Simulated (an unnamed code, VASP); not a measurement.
# What HSE06 cost for Cd8In8P8S8

The system is an interface cell of composition Cd8In8P8S8. A run at the HSE06 level (32 atoms, 4×3×1 k mesh) took 58 s in the unnamed code, on one NVIDIA H100 GPU and 4 threads of an AMD EPYC 7R13 (Zen 3).

Cell: 32 atoms, edges of 4.156, 5.878 and 32.955 Å, angles of 90°. Single point with forces, populations and analysis of states, run with the unnamed code. Settings: plane waves to 420 eV with PAW; a 4×3×1 k mesh; no spin polarisation. HSE06 took 58 s on one NVIDIA H100 GPU and 4 threads of an AMD EPYC 7R13 (Zen 3). Result: gap 1.36 eV, largest force 0.140 eV/Å.

Another structure of this composition: 32 atoms, edges of 4.122, 6.717 and 28.750 Å, angles of 90°. Single point with forces, stress and fields on a grid, computed with VASP 6.6.1. Settings: plane waves to 400 eV with PAW (Cd, In_d, P, S); a 6×4×1 k mesh; no spin polarisation; PBEsol. Result: gap 0.52 eV, largest force 0.031 eV/Å.

The HSE06 run was launched with `dft run in.yaml --threads 4 --pin off --max-ram 42750MiB --runs-dir r --events-out ev --progress --plain --backend cuda --devices 0, --max-vram 37GiB`.

Each time is the wall time of a single run on a shared host, where other jobs can slow it. Other jobs may have used the GPU too. The times of the unnamed code are those of a development build of December 2026. Gaps lie between the cell's highest filled and lowest empty level on the k mesh. Results belong to these settings; their convergence is not shown here.
